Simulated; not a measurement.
The americium ion Am⁹⁴⁺; electrons: 1s1. The calculation used the in-house radial solver at this level: Dirac Kohn-Sham, PBEsol, spin-unpolarised, spherical densities, finite nucleus.

Wanted: the electron density ρ(r) on a logarithmic scale.

The density falls from 1.3×10⁶ electrons/bohr³ at the inner end (r = 0.00053 bohr) to 0.001 at r = 0.0963 bohr, a common measure of the size of an atom or ion. The highest occupied orbital, 1s (⟨r⟩ = 0.0129 bohr, −141.4 keV), is also the most diffuse and sets the fall-off far out: over the last part drawn ln ρ falls by 200 per bohr, against 2√(−2ε) = 200 for the pure exponential.

[The picture that belongs here is missing.]

Cost: the run behind this took 0.01 s of wall time on one thread (processor not recorded).
